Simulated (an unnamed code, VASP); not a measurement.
# Ga4Al4As8 at 3 levels of theory: results, times and hardware

The system is an interface cell of composition Ga4Al4As8. A run at the HSE06 level (16 atoms, 4×4×1 k mesh) took 2.4 min in the unnamed code, on 7 threads of an Arm Neoverse V2.

Cell: 16 atoms, edges of 4.012, 4.012 and 22.613 Å, angles of 90°. Single points with forces, populations and analysis of states, computed with the unnamed code. Settings: a 4×4×1 k mesh; no spin polarisation.
- r²SCAN (plane waves to 500 eV with PAW): 3.5 s on one NVIDIA H100 GPU and 4 threads of an AMD EPYC 7R13 (Zen 3); gap 1.55 eV, largest force 0.047 eV/Å
- HSE06 (plane waves to 420 eV with PAW): 2.4 min on 7 threads of an Arm Neoverse V2; gap 1.89 eV, largest force 0.066 eV/Å
- HSE06 (plane waves to 420 eV with PAW): 19 s on one NVIDIA H100 GPU and 4 threads of an AMD EPYC 7R13 (Zen 3); gap 1.89 eV, largest force 0.066 eV/Å

No ratio to r²SCAN is drawn for HSE06 (CPU) or HSE06 (GPU), since the runs differ in hardware or settings.

The cell is the same as above. Single points with forces and stress, run with VASP 6.6.1. Settings: plane waves to 400 eV with PAW (Al, As, Ga_d); no spin polarisation.
- PBEsol (6×6×1 mesh): gap 1.03 eV, largest force 0.008 eV/Å
- HSE06 (4×4×1 mesh; PRECFOCK = Fast): gap 1.90 eV, largest force 0.073 eV/Å

HSE06 includes a first step with PBE.

Each step of the HSE06 (VASP) run was launched with `mpirun -np 4 vasp_std > vasp.out`.

Times are wall-clock times, each measured once on a shared host, where other jobs can slow it. Other jobs may have used the GPU too. The unnamed code was a development build of December 2026, and later builds may differ in speed. Gaps lie between the cell's highest filled and lowest empty level on the k mesh. The results hold for the settings shown, and need not be converged.
